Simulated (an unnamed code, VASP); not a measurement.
# The cost of calculations on Mg3SnTe4

The system is a crystal of composition Mg3SnTe4. A relaxation of cell and atoms at the r²SCAN+rVV10 level (8 atoms, 6×6×6 k mesh) took 2.5 min in the unnamed code, on 4 threads of an Arm Neoverse V1.

Starting cell: 8 atoms, space group I-42m, edges of 8.062 Å, angles of 131.5°, 131.5° and 71°, 35.99 Å³ per atom. Relaxation of cell and atoms, computed with the unnamed code. Settings: plane waves to 500 eV with PAW; a 6×6×6 k mesh; no spin polarisation. r²SCAN+rVV10 took 2.5 min on 4 threads of an Arm Neoverse V1. Result: relaxed volume 36.10 Å³/atom, gap 1.10 eV.

The cell is the same as at the start above. Single point with forces, stress and fields on a grid, run with VASP 6.6.1. Settings: plane waves to 600 eV with PAW (Mg, Sn_d, Te); a 6×6×6 k mesh; no spin polarisation; PBEsol, with 1 MPI rank on an Intel Xeon. Result: gap 0.92 eV, pressure 0.0 GPa, largest force 0.006 eV/Å.

The r²SCAN+rVV10 run was launched with `dft run input.yaml --threads 4 --pin off --max-ram 4608MiB --backend cpu --events-out ev --progress --plain --runs-dir out`.

Times are wall-clock times, each measured once on a host shared with other jobs, which makes it rough. The times of the unnamed code are those of a development build of December 2026. Gaps are read on the k mesh, which can miss the band edges. Results belong to these settings; their convergence is not shown here.
